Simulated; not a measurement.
# Timings for CaHf31O64: PBE, HSE06 and more

The system is a supercell of composition CaHf31O64 with a charge of −2 per cell. A run at the HSE06 level (96 atoms, 1×1×1 k mesh) finished in 26 s, on one NVIDIA H100 GPU and 4 threads of an AMD EPYC 7R13 (Zen 3), building on an earlier run. Every run below took under a minute.

Cell: 96 atoms, edges of 10.323, 10.425 and 10.705 Å, angles of 90°, 99.7° and 90°, 11.83 Å³ per atom. Single points with forces, computed with an electronic-structure code. Settings: a 1×1×1 k mesh; no spin polarisation. Each one ran with one NVIDIA H100 GPU and 4 threads of an AMD EPYC 7R13 (Zen 3).
- PBE (plane waves to 420 eV with PAW (an earlier set); started from an earlier run): 2.1 s; gap 4.01 eV, largest force 0.024 eV/Å
- r²SCAN (plane waves to 500 eV with PAW (an earlier set)): 7.1 s; gap 4.50 eV, largest force 0.244 eV/Å
- HSE06 (plane waves to 420 eV with PAW (an earlier set); started from an earlier run; also populations and analysis of states): 26 s; gap 5.59 eV, largest force 0.306 eV/Å

No ratio to PBE is drawn for r²SCAN or HSE06, since the runs differ in settings. From PBE to HSE06 the gap goes from 4.01 to 5.59 eV.

Each time is the wall time of a single run on a shared host, where other jobs can slow it. Other jobs may have used the GPU too. The program was a development build of December 2026, and later builds may differ in speed. Gaps lie between the cell's highest filled and lowest empty level on the k mesh. The results hold for the settings shown, and need not be converged.
